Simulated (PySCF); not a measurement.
# The cost of calculations on C7H11N

C7H11N (SMILES CN=CC12CCC1C2) has 19 atoms, and is taken here as neutral and with spin multiplicity 1. A TDDFT calculation at the PBE0/def2-SVPD level (248 basis functions) needed 80 s in PySCF, on 1 thread of an Arm Neoverse N1. Every run below took under five minutes.

Neighbour distances: C–N 1.26 to 1.43 Å, C–C 1.45 to 1.54 Å, C–H 1.08 to 1.10 Å. TDDFT calculations with polarisability, computed with PySCF 2.14.0 (with in-house routines). Settings: density fitting. Each run used 1 thread of an Arm Neoverse N1.

| Method | Basis | Lowest singlet excitation (eV) | HOMO–LUMO gap (eV) | Wall time | Notes |
| --- | --- | --- | --- | --- | --- |
| PBE0 | def2-SVPD (248 functions) | 5.10 | 6.94 | 80 s | 6 singlets and 2 triplets |
| WP04 | pcSseg-1 (191 functions) | 5.22 | 6.00 | 41 s | 3 singlets and 2 triplets; Tamm–Dancoff |

No ratio is drawn from the two times, since the runs differ in settings.

Times are wall-clock times, each measured once on a shared host, where other jobs can slow it. The results hold for the settings shown, and need not be converged.
